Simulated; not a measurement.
What r²SCAN and CCSD(T) cost for C6H11Si

C6H11Si (SMILES CCC#C[Si+](C)C) has 18 atoms, and is taken here with a charge of +1 and with spin multiplicity 1. A run at the CCSD(T)/def2-SVP level (157 basis functions) took 26 s, on 4 threads of an AMD EPYC 7R43 (Zen 3). Every run below took under a minute.

Neighbour distances: Si–C 1.75 to 1.83 Å, C–C 1.24 to 1.54 Å, C–H 1.10 to 1.11 Å. Single points, run with an electronic-structure code. Hardware for each run: 4 threads of an AMD EPYC 7R43 (Zen 3).

Method   Basis                       Energy (hartree)  Correlation energy (hartree)  Wall time  Notes
MP2      def2-TZVPP (382 functions)  −523.46933        −1.09141                      8.1 s      11 frozen orbitals
CCSD(T)  def2-SVP (157 functions)    −523.02123        −1.00567                      26 s       11 frozen orbitals

No cost ratio is given, since the runs differ in settings.

Another geometry was used too. Neighbour distances: Si–C 1.81 to 1.88 Å, C–C 1.22 to 1.53 Å, C–H 1.09 Å. Single point, computed with an electronic-structure code. Settings: def2-SVP (157 functions); no search from other starts. r²SCAN-D4 took 1.5 s on 4 threads of an AMD EPYC 7R43 (Zen 3). Result: energy −524.01377 hartree.

The CCSD(T)/def2-SVP run was launched with:
    dft run input.yaml --threads 4 --pin off --max-ram 7830MiB --events-out events.jsonl --progress --plain --runs-dir runs

Each time is the wall time of a single run on a shared host, where other jobs can slow it. The times of the program are those of a development build of December 2026. Unless noted, its times include a search for a lower state from other starts. The results hold for the settings shown, and need not be converged.
